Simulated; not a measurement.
# How long does r²SCAN take for GaNH2TeS?

GaNH2TeS (SMILES [NH]1[GaH-]2[S][Te+]12) has 6 atoms, and is taken here as neutral and with spin multiplicity 1. A run at the r²SCAN-D4/def2-SVP level (100 basis functions) needed 8.7 s, on 1 thread of an AMD EPYC (Zen 3). Every run below took under ten seconds.

Neighbour distances include: Ga–Te 2.99 Å, Te–S 2.44 Å, N–Te 2.10 Å, Ga–S 2.24 Å. Single points, run with an electronic-structure code. Each one ran with 1 thread of an AMD EPYC (Zen 3).

| Method | Basis | Energy (hartree) | Wall time | Notes |
| --- | --- | --- | --- | --- |
| r²SCAN-D4 | def2-SVP (100 functions) | −2646.67586 | 8.7 s | no search from other starts; core potential |
| HF | STO-3G (61 functions) | −8896.13899 | 4.2 s |  |

No ratio is drawn from the two times, since the runs differ in settings.

The r²SCAN-D4/def2-SVP run was launched with `dft run input.yaml --threads 1 --pin off --max-ram 2610MiB --events-out events.jsonl --progress --plain --runs-dir runs`.

Times are wall-clock times, each measured once on a shared host, where other jobs can slow it. The program was a development build of December 2026, and later builds may differ in speed. Unless noted, its times include a search for a lower state from other starts. The results hold for the settings shown, and need not be converged.
